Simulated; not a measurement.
# What PBE and CCSD(T) cost for BH4S

BH4S has 6 atoms, and is taken here with a charge of +1 and with spin multiplicity 1. A run at the CCSD(T)/def2-TZVPP level (129 basis functions) took 3.3 s, on 2 threads of an Arm Neoverse V2.

Neighbour distances: S–H 1.35 to 1.38 Å, B–H 1.21 Å. No bond of normal length joins BH and H3S, which come within 2.92 Å. Single points, computed with an electronic-structure code. Settings: def2-TZVPP (129 functions). Hardware for each run: 2 threads of an Arm Neoverse V2.
- PBE-D4: 0.65 s; energy −424.77997 hartree
- r²SCAN-D4: 1.4 s; energy −424.94783 hartree
- B3LYP-D4: 0.80 s; energy −425.03715 hartree
- PBE0-D4: 0.75 s; energy −424.82186 hartree, HOMO–LUMO gap 4.82 eV
- ωB97M-V: 2.4 s; energy −424.95527 hartree
- CCSD(T) (6 frozen orbitals): 3.3 s; energy −424.46607 hartree, correlation energy −0.32496 hartree

At the same numerical settings on the same kind of machine, ωB97M-V took about 1.8 times as long as r²SCAN-D4, and CCSD(T) about 2.5 times. No ratio to r²SCAN-D4 is drawn for B3LYP-D4 or PBE0-D4, because of a very short run.

The CCSD(T) run was launched with `dft run in.yaml --threads 2 --pin off --events-out ev --progress --plain --max-ram 4352MiB`.

Times are wall-clock times, each measured once on a shared host, where other jobs can slow it. The times of the program are those of a development build of December 2026. Unless noted, its times include a search for a lower state from other starts. The results hold for the settings shown, and need not be converged.
